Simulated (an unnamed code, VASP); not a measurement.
# K2BrCl at 2 levels of theory: results, times and hardware

The system is a crystal of composition K2BrCl. A relaxation of cell and atoms at the r²SCAN+rVV10 level (4 atoms, 6×6×4 k mesh) finished in 23 min in VASP, with 1 MPI rank on an AMD EPYC (Zen 5).

Starting cell: 4 atoms, space group P-6m2, edges of 5.444, 5.444 and 6.353 Å, angles of 90°, 90° and 120°, 40.76 Å³ per atom. Relaxation of cell and atoms, computed with VASP 6.6.1. Settings: plane waves to 550 eV with PAW (Br, Cl, K_sv); a 6×6×4 k mesh; no spin polarisation. r²SCAN+rVV10 took 23 min with 1 MPI rank on an AMD EPYC (Zen 5). Result: relaxed volume 40.89 Å³/atom, gap 4.90 eV.

The time of r²SCAN+rVV10 includes a first relaxation with PBE, which took 6.4 min.

Starting cell: 8 atoms, space group P1, edges of 10.844, 5.449 and 6.340 Å, angles of 89.9°, 89.1° and 120.1°, 40.49 Å³ per atom. Relaxation of cell and atoms, run with the unnamed code. Settings: plane waves to 420 eV with PAW; a 4×4×4 k mesh; no spin polarisation; PBEsol. Result: relaxed volume 40.77 Å³/atom, gap 4.48 eV.

Each step of the r²SCAN+rVV10 run was launched with `mpirun -np 1 vasp_std > vasp.out`.

Each time is the wall time of a single run on a host shared with other jobs, which makes it rough. The unnamed code was a development build of December 2026. Gaps are read on the k mesh, which can miss the band edges. The results hold for the settings shown, and need not be converged.
